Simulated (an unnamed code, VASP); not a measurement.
# ZnSe at 5 levels of theory: results, times and hardware

The system is a slab of composition ZnSe. A run at the HSE06 level (2 atoms, 6×6×1 k mesh) needed 64 s in the unnamed code, on one NVIDIA H100 GPU and 2 threads of an AMD EPYC 7R13 (Zen 3).

Cell: 2 atoms, edges of 4.054, 4.054 and 24.600 Å, angles of 90°, 90° and 120°. Single points with forces and stress, run with the unnamed code. Settings: no spin polarisation.

| Method | Basis | k mesh | Gap (eV) | Wall time | Hardware | Notes |
| --- | --- | --- | --- | --- | --- | --- |
| PBE | PAW, 420 eV | 12×12×1 | 1.87 | 6.8 s | 2 threads, AMD EPYC 7R13 (Zen 3) | also bands on a path |
| r²SCAN | PAW, 500 eV | 6×6×1 | 2.46 | 7.9 s | 4 threads, Arm Neoverse N1 |  |
| HSE06 | PAW, 420 eV | 6×6×1 | 3.09 | 64 s | 1 × NVIDIA H100 + 2 threads, AMD EPYC 7R13 (Zen 3) | also bands on a path |
| PBE0 | PAW, 420 eV | 6×6×1 | 3.75 | 44 s | 1 × NVIDIA H100 + 2 threads, AMD EPYC 7R13 (Zen 3) | also bands on a path |

No ratio to PBE is drawn for r²SCAN, HSE06 or PBE0, since the runs differ in hardware and settings.

Another structure of this composition, at the start: 2 atoms, edges of 4.089, 4.089 and 24.600 Å, angles of 90°, 90° and 120°. Relaxations of the atoms and part of the cell, run with the unnamed code. Settings: a 6×6×1 k mesh; no spin polarisation. Each one ran with one NVIDIA H100 GPU and 2 threads of an AMD EPYC 7R13 (Zen 3).

| Method | Basis | Gap (eV) | Wall time |
| --- | --- | --- | --- |
| PBEsol | PAW, 420 eV | 1.91 | 8.7 s |
| r²SCAN | PAW, 500 eV | 2.46 | 51 s |

No cost ratio is given, since the runs differ in settings.

Cell: 2 atoms, edges of 4.054, 4.054 and 24.600 Å, angles of 90°, 90° and 120°. Single points with forces and stress, run with VASP 6.6.1. Settings: a 6×6×1 k mesh; no spin polarisation. Each one ran with 1 MPI rank on an Intel Xeon.

| Method | Basis | Gap (eV) | Notes |
| --- | --- | --- | --- |
| PBE | PAW (Se, Zn), 400 eV | 1.87 | also fields on a grid |
| r²SCAN | PAW (Se, Zn), 440 eV | 2.47 |  |
| HSE06 | PAW (Se, Zn), 400 eV | 3.08 |  |

The gap is 1.21 eV wider with HSE06 than with PBE.

The starting cell is the same as just above. Relaxation of the atoms and part of the cell, run with the unnamed code. Settings: plane waves to 420 eV with PAW; a 6×6×1 k mesh; no spin polarisation. HSE06 took 2.2 min on one NVIDIA H100 GPU and 2 threads of an AMD EPYC 7R13 (Zen 3). Result: gap 3.00 eV.

Each step of the HSE06 (VASP) run was launched with `mpirun -np 1 vasp_std > vasp.out`.

Times are wall-clock times, each measured once on a host shared with other jobs, which makes it rough. Other jobs may have used the GPU too. The times of the unnamed code are those of a development build of December 2026. Gaps lie between the cell's highest filled and lowest empty level on the k mesh. The results hold for the settings shown, and need not be converged.
